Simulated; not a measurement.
# How long does CCSD(T) take for P6?

P6 has 6 atoms, and is taken here with a charge of +1 and with spin multiplicity 2. A run at the CCSD(T)/def2-SVP level (108 basis functions) finished in 13 s, on 4 threads of an Arm Neoverse V1, building on an earlier run. Every run below took under a minute.

Neighbour distances: P–P 2.21 to 2.31 Å. Single points, computed with an electronic-structure code. Settings: unrestricted; no search from other starts; started from an earlier run. Hardware for each run: 4 threads of an Arm Neoverse V1.

| Method | Basis | Energy (hartree) | Correlation energy (hartree) | Wall time | Notes |
| --- | --- | --- | --- | --- | --- |
| PBE-D4 | def2-TZVP (222 functions) | −2047.03863 | – | 6.0 s | also forces |
| r²SCAN-D4 | def2-TZVP (222 functions) | −2047.78237 | – | 16 s |  |
| LC-ωPBE | def2-TZVP (222 functions) | −2047.24044 | – | 14 s |  |
| PBE0-D4 | def2-TZVP (222 functions) | −2047.18135 | – | 14 s |  |
| r²SCAN0-D4 | def2-TZVP (222 functions) | −2047.74363 | – | 23 s |  |
| PBE-QIDH | def2-TZVP (222 functions) | −2046.62949 | – | 20 s | 30 frozen orbitals |
| MP2 | def2-TZVP (222 functions) | −2045.05367 | −0.84411 | 10 s | 30 frozen orbitals |
| CCSD(T) | def2-SVP (108 functions) | −2044.22771 | −0.75466 | 13 s | 30 frozen orbitals |

No ratio to PBE-D4/def2-TZVP is drawn for the higher levels, since the runs differ in settings.

The CCSD(T)/def2-SVP run was launched with `dft run in.yaml --threads 4 --pin off --events-out ev --progress --plain --max-ram 4787MiB`.

Times are wall-clock times, each measured once on a shared host, where other jobs can slow it. The program was a development build of December 2026, and later builds may differ in speed. Results belong to these settings; their convergence is not shown here.
